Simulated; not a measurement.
# InBSiH3F: results and run times by method

InBSiH3F has 7 atoms, and is taken here as neutral and with spin multiplicity 1. A run at the r²SCAN-D4/def2-SVP level (87 basis functions) took 3.0 s, on 1 thread of an Arm Neoverse V2. Every run below took under ten seconds.

Neighbour distances: In–Si 3.12 Å, In–F 2.13 Å, B–Si 1.99 Å, B–H 1.20 to 1.22 Å. Single points, run with an electronic-structure code. Each run used 1 thread of an Arm Neoverse V2.

| Method | Basis | Energy (hartree) | Wall time | Notes |
| --- | --- | --- | --- | --- |
| r²SCAN-D4 | def2-SVP (87 functions) | −605.86186 | 3.0 s | no search from other starts; core potential |
| HF | STO-3G (49 functions) | −6092.47591 | 0.81 s |  |

No cost ratio is given, since the runs differ in settings.

The r²SCAN-D4/def2-SVP run was launched with `dft run input.yaml --threads 1 --pin off --max-ram 2610MiB --events-out events.jsonl --progress --plain --runs-dir runs`.

Times are wall-clock times, each measured once on a shared host, where other jobs can slow it. The program was a development build of December 2026, and later builds may differ in speed. Unless noted, its times include a search for a lower state from other starts. The results hold for the settings shown, and need not be converged.
